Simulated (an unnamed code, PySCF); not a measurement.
# The cost of calculations on C3H10OS2Si

C3H10OS2Si (SMILES CO[SiH2]SCCS) has 17 atoms, and is taken here as neutral and with spin multiplicity 1. A run at the CCSD(T)/def2-SVP level (160 basis functions) took 39 s in the unnamed code, on 4 threads of an Arm Neoverse V2.

Neighbour distances include: Si–S 2.16 Å, C–S 1.83 to 1.86 Å, Si–O 1.67 Å, C–O 1.42 Å. Single points, run with the unnamed code. Hardware for each run: 4 threads of an Arm Neoverse V2.

| Method | Basis | Energy (hartree) | Correlation energy (hartree) | Wall time | Notes |
| --- | --- | --- | --- | --- | --- |
| MP2 | def2-TZVPP (390 functions) | −1279.69036 | −1.24281 | 12 s | 19 frozen orbitals |
| CCSD(T) | def2-SVP (160 functions) | −1278.93750 | −1.09652 | 39 s | 19 frozen orbitals |

No cost ratio is given, since the runs differ in settings.

Another geometry was used too. Neighbour distances include: Si–S 2.13 Å, Si–O 1.62 Å, C–S 1.82 to 1.84 Å, C–O 1.40 Å. NMR calculation with field gradients and fields on a grid, run with PySCF 2.14.0 (with in-house routines). Settings: pcSseg-1 (190 functions); density fitting; PBE0. Result: mean C shielding 145.2 ppm, mean H shielding 28.10 ppm, HOMO–LUMO gap 6.96 eV.

Another geometry was used too. Neighbour distances include: Si–S 2.16 Å, C–S 1.83 to 1.84 Å, Si–O 1.61 Å, C–O 1.40 Å. Single point, computed with the unnamed code. Settings: def2-SVP (160 functions); no search from other starts. r²SCAN-D4 took 2.3 s on 4 threads of an Arm Neoverse V2. Result: energy −1280.80661 hartree.

The CCSD(T)/def2-SVP run was launched with `dft run input.yaml --threads 4 --pin off --max-ram 7830MiB --events-out events.jsonl --progress --plain --runs-dir runs`.

Each time is the wall time of a single run on a host shared with other jobs, which makes it rough. The times of the unnamed code are those of a development build of December 2026. Unless noted, its times include a search for a lower state from other starts. The results hold for the settings shown, and need not be converged.
